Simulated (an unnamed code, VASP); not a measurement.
# What PBE and B3LYP cost for ScGa3

The system is a crystal of composition ScGa3. A run at the B3LYP level (4 atoms, 4×4×4 k mesh) finished in 59 s in the unnamed code, on 2 threads of an Intel Xeon Platinum 8259CL (Cascade Lake).

Cell: 4 atoms, space group Pm-3m, edges of 4.095 Å, angles of 90°, 17.17 Å³ per atom. Single points with forces and stress, computed with the unnamed code. Settings: a 4×4×4 k mesh; no spin polarisation.

| Method | Basis | Gap (eV) | Pressure (GPa) | Wall time | Hardware | Notes |
| --- | --- | --- | --- | --- | --- | --- |
| PBE | PAW, 420 eV | none | 2.6 | 1.6 s | 1 thread, Intel Xeon Platinum 8259CL (Cascade Lake) |  |
| r²SCAN | PAW, 500 eV | none | 0.2 | 4.0 s | 1 thread, Arm Neoverse V1 |  |
| HF | PAW, 420 eV | none | 11.0 | 32 s | 2 threads, Arm Neoverse V2 |  |
| B3LYP | PAW, 420 eV | none | 5.1 | 59 s | 2 threads, Intel Xeon Platinum 8259CL (Cascade Lake) | also fields on a grid |
| HSE06 | PAW, 420 eV | none | 1.5 | 2.2 min | 2 threads, Intel Xeon 6975P-C (Granite Rapids) | also bands on a path |
| PBE0 | PAW, 420 eV | none | 1.2 | 25 s | 2 threads, Intel Xeon Platinum 8488C (Sapphire Rapids) | also fields on a grid |

No ratio to PBE is drawn for the higher levels, since the runs differ in hardware and settings.

The starting cell is the same as above. Relaxations of cell and atoms, computed with VASP 6.6.1. Settings: plane waves to 600 eV with PAW (Ga_d, Sc_sv); a 10×10×10 k mesh; no spin polarisation. Each run used 1 MPI rank on an Intel Xeon 6975P-C (Granite Rapids).

| Method | Relaxed volume (Å³/atom) | Gap (eV) |
| --- | --- | --- |
| PBEsol | 16.61 | none |
| r²SCAN | 16.95 | none |

The cell relaxes to 16.95 Å³ per atom with r²SCAN, against 16.61 with PBEsol.

The B3LYP run was launched with `dft run input.yaml --threads 2 --pin off --max-ram 5632MiB --backend cpu --events-out ev --progress --plain --runs-dir out`.

Each time is the wall time of a single run on a host shared with other jobs, which makes it rough. The times of the unnamed code are those of a development build of December 2026. Results belong to these settings; their convergence is not shown here.
